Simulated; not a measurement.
# C4H4O2S at 3 levels of theory: results, times and hardware

C4H4O2S (SMILES Oc1coc(S)c1) has 11 atoms, and is taken here as neutral and with spin multiplicity 1. A run at the CCSD(T)/def2-SVP level (122 basis functions) took 29 s, on 2 threads of an Arm Neoverse V2. Every run below took under a minute.

Neighbour distances include: C–S 1.75 Å, C–O 1.35 to 1.38 Å, C–C 1.37 to 1.43 Å, S–H 1.35 Å. Single points, run with an electronic-structure code. Hardware for each run: 2 threads of an Arm Neoverse V2.
- MP2 (def2-TZVPP, 284 functions; 11 frozen orbitals): 13 s; energy −702.40916 hartree, correlation energy −1.27104 hartree
- CCSD(T) (def2-SVP, 122 functions; 11 frozen orbitals): 29 s; energy −701.73578 hartree, correlation energy −1.09160 hartree

No ratio is drawn from the two times, since the runs differ in settings.

Another geometry was used too. Neighbour distances include: C–S 1.75 Å, C–O 1.34 to 1.36 Å, C–C 1.36 to 1.42 Å, S–H 1.33 Å. Single point, run with an electronic-structure code. Settings: def2-SVP (122 functions); no search from other starts. r²SCAN-D4 took 2.9 s on 2 threads of an Arm Neoverse V2. Result: energy −702.89000 hartree, HOMO–LUMO gap 4.63 eV.

The CCSD(T)/def2-SVP run was launched with `dft run input.yaml --threads 2 --pin off --max-ram 5220MiB --events-out events.jsonl --progress --plain --runs-dir runs`.

Each time is the wall time of a single run on a shared host, where other jobs can slow it. The program was a development build of December 2026, and later builds may differ in speed. Unless noted, its times include a search for a lower state from other starts. The results hold for the settings shown, and need not be converged.
